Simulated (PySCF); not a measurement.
What mPW1PW91 and PBE0 cost for C8H15B

C8H15B (SMILES C=C(C)C1CBCCC1) has 24 atoms, and is taken here as neutral and with spin multiplicity 1. An NMR calculation at the PBE0/pcSseg-1 level (228 basis functions) took 58 s in PySCF, on 1 thread of an Arm Neoverse V1.

Neighbour distances: C–C 1.34 to 1.54 Å, B–C 1.56 Å, C–H 1.09 to 1.11 Å, B–H 1.22 Å. NMR calculations, run with PySCF 2.14.0 (with in-house routines). Settings: pcSseg-1 (228 functions); density fitting. Each one ran with 1 thread of an Arm Neoverse V1.

Method    Mean C shielding (ppm)  Mean H shielding (ppm)  HOMO–LUMO gap (eV)  Wall time  Notes
PBE0      125.5                   28.81                   6.27                58 s       also field gradients and fields on a grid
mPW1PW91  124.9                   28.87                   6.30                42 s

No ratio is drawn from the two times, since the runs differ in settings.

Each time is the wall time of a single run on a shared host, where other jobs can slow it. The results hold for the settings shown, and need not be converged.
